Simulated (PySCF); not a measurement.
# Timings for C4H5Se: PBE, B3LYP and more

C4H5Se (SMILES C1=C[Se+]=CC1) has 10 atoms, and is taken here with a charge of +1 and with spin multiplicity 1. A run at the B3LYP-D3(BJ)/def2-TZVP level (202 basis functions) took 16 s in PySCF, on 1 thread of an Arm Neoverse N1. Every run below took under a minute.

Neighbour distances: C–Se 1.77 to 1.89 Å, C–C 1.34 to 1.48 Å, C–H 1.09 to 1.11 Å. Single points, computed with PySCF 2.14.0 (with in-house routines). Settings: def2-TZVP (202 functions); density fitting. Hardware for each run: 1 thread of an Arm Neoverse N1.
- OPBE: 32 s; energy −2557.37073 hartree, HOMO–LUMO gap 2.96 eV
- PBE-D3(BJ): 33 s; energy −2556.18005 hartree, HOMO–LUMO gap 2.92 eV
- B3LYP-D3(BJ): 16 s; energy −2556.78466 hartree, HOMO–LUMO gap 4.32 eV
- CAM-B3LYP-D3(BJ): 18 s; energy −2556.76377 hartree, HOMO–LUMO gap 7.07 eV
- PBE0-D3(BJ): 16 s; energy −2556.26656 hartree, HOMO–LUMO gap 4.73 eV

With matching settings and hardware, PBE0-D3(BJ) took about 0.49 times as long as PBE-D3(BJ). A ratio under one can come from fewer iterations or a quieter host.

Each time is the wall time of a single run on a shared host, where other jobs can slow it. Results belong to these settings; their convergence is not shown here.
